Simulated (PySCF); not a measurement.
# C3H6NO2: results and run times by method

C3H6NO2 (SMILES NC([O-])=CCO) has 12 atoms, and is taken here with a charge of −1 and with spin multiplicity 1. An NMR calculation at the PBE0/pcSseg-1 level (132 basis functions) took 8.1 s in PySCF, on 1 thread of an AMD EPYC 7R43 (Zen 3). Every run below took under a minute.

Neighbour distances include: C–O 1.27 to 1.42 Å, C–N 1.43 Å, C–C 1.38 to 1.50 Å, O–H 0.99 Å. NMR calculation, computed with PySCF 2.14.0 (with in-house routines). Settings: pcSseg-1 (132 functions); density fitting. PBE0 took 8.1 s on 1 thread of an AMD EPYC 7R43 (Zen 3). Result: mean C shielding 87.2 ppm, mean H shielding 27.75 ppm, HOMO–LUMO gap 5.39 eV.

The geometry is the same as above. Single point, computed with PySCF 2.14.0 (with in-house routines). Settings: ma-def2-TZVP (246 functions); density fitting; continuum solvent, dichloromethane. ωB97X-D3(BJ) took 11 s on 1 thread of an AMD EPYC 7R43 (Zen 3). Result: energy −323.47087 hartree, HOMO–LUMO gap 8.02 eV.

Times are wall-clock times, each measured once on a shared host, where other jobs can slow it. The results hold for the settings shown, and need not be converged.
